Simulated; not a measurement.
# Timings for CH2F2GeO: PBE0, CCSD(T) and more

CH2F2GeO has 7 atoms, and is taken here as neutral and with spin multiplicity 1. A run at the CCSD(T)/def2-SVP level (98 basis functions) took 19 s, on 1 thread of an Arm Neoverse V1.

Neighbour distances include: Ge–F 1.80 to 2.20 Å, Ge–C 2.02 Å, C–F 1.52 Å, C–O 1.33 Å. Single points, run with an electronic-structure code. Hardware for each run: 1 thread of an Arm Neoverse V1.
- PBE0 (def2-TZVPD, 229 functions; also forces): 16 s; energy −2390.79748 hartree, HOMO–LUMO gap 5.17 eV, dipole 2.26 D
- MP2 (def2-TZVPP, 200 functions; 13 frozen orbitals): 9.0 s; energy −2389.41416 hartree, correlation energy −1.13950 hartree
- CCSD(T) (def2-SVP, 98 functions; 13 frozen orbitals): 19 s; energy −2388.55930 hartree, correlation energy −0.94223 hartree

No ratio to PBE0/def2-TZVPD is drawn for MP2/def2-TZVPP or CCSD(T)/def2-SVP, since the runs differ in settings.

The CCSD(T)/def2-SVP run was launched with `dft run input.yaml --threads 1 --pin off --max-ram 2610MiB --events-out events.jsonl --progress --plain --runs-dir runs`.

Times are wall-clock times, each measured once on a host shared with other jobs, which makes it rough. The program was a development build of December 2026, and later builds may differ in speed. Unless noted, its times include a search for a lower state from other starts. Results belong to these settings; their convergence is not shown here.
